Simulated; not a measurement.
# What LDA and CCSD(T) cost for C2H5OS

C2H5OS (SMILES [CH2-]S(C)=O) has 9 atoms, and is taken here with a charge of −1 and with spin multiplicity 1. A run at the CCSD(T)/def2-QZVPPD level (436 basis functions) needed 24 s, on one NVIDIA H100 GPU and 2 threads of an AMD EPYC 7R13 (Zen 3). Every run below took under a minute.

Neighbour distances: S–O 1.52 Å, C–S 1.69 to 1.81 Å, C–H 1.09 to 1.10 Å. Single points, run with an electronic-structure code.

| Method | Basis | Energy (hartree) | Correlation energy (hartree) | HOMO–LUMO gap (eV) | Wall time | Hardware | Notes |
| --- | --- | --- | --- | --- | --- | --- | --- |
| LDA | def2-TZVPPD (250 functions) | −550.03609 | – | 2.80 | 1.6 s | 2 threads, AMD EPYC 7R13 (Zen 3) |  |
| revPBE-D4 | def2-TZVPPD (250 functions) | −552.58942 | – | 2.49 | 2.7 s | 2 threads, AMD EPYC 7R13 (Zen 3) |  |
| B97M-V | def2-TZVPPD (250 functions) | −552.55626 | – | 2.84 | 9.5 s | 2 threads, AMD EPYC 7R13 (Zen 3) |  |
| r²SCAN-D4 | def2-TZVPPD (250 functions) | −552.56950 | – | 3.31 | 5.5 s | 2 threads, AMD EPYC 7R13 (Zen 3) | also forces |
| HSE06-D4 | def2-TZVPPD (250 functions) | −552.35098 | – | 3.43 | 3.9 s | 2 threads, AMD EPYC 7R13 (Zen 3) |  |
| PBE0-D4 | def2-TZVPPD (250 functions) | −552.36700 | – | 4.09 | 3.2 s | 2 threads, AMD EPYC 7R13 (Zen 3) |  |
| ωB97X-V | def2-TZVPPD (250 functions) | −552.56538 | – | 7.27 | 8.5 s | 2 threads, AMD EPYC 7R13 (Zen 3) |  |
| B2PLYP | def2-TZVPPD (250 functions) | −552.42791 | – | – | 8.1 s | 2 threads, AMD EPYC 7R13 (Zen 3) | 8 frozen orbitals |
| RPA@PBE | def2-TZVPPD (250 functions) | −552.27202 | −1.29604 | – | 8.0 s | 2 threads, AMD EPYC 7R13 (Zen 3) | 8 frozen orbitals |
| CCSD(T) | def2-TZVPPD (250 functions) | −551.90159 | −0.86896 | – | 3.2 s | 1 × NVIDIA H100 + 2 threads, AMD EPYC 7R13 (Zen 3) | 8 frozen orbitals |
| CCSD(T) | def2-QZVPPD (436 functions) | −551.97163 | −0.92029 | – | 24 s | 1 × NVIDIA H100 + 2 threads, AMD EPYC 7R13 (Zen 3) | 8 frozen orbitals |

With matching settings and hardware, PBE0-D4/def2-TZVPPD took about 2.0 times as long as LDA/def2-TZVPPD, B2PLYP/def2-TZVPPD about 5.0 times and RPA@PBE/def2-TZVPPD about 5.0 times. No ratio to LDA/def2-TZVPPD is drawn for r²SCAN-D4/def2-TZVPPD, CCSD(T)/def2-TZVPPD or CCSD(T)/def2-QZVPPD, since the runs differ in hardware or settings. The highest filled level lies above zero in at least one run, where the extra charge is then held only by the finite basis.

The CCSD(T)/def2-QZVPPD run was launched with `dft run in.yaml --threads 2 --pin off --events-out ev --progress --plain --max-ram 22528MiB --backend cuda --devices 0, --max-vram 18GiB`.

Times are wall-clock times, each measured once on a shared host, where other jobs can slow it. Other jobs may have used the GPU too. The times of the program are those of a development build of December 2026. Unless noted, its times include a search for a lower state from other starts. The results hold for the settings shown, and need not be converged.
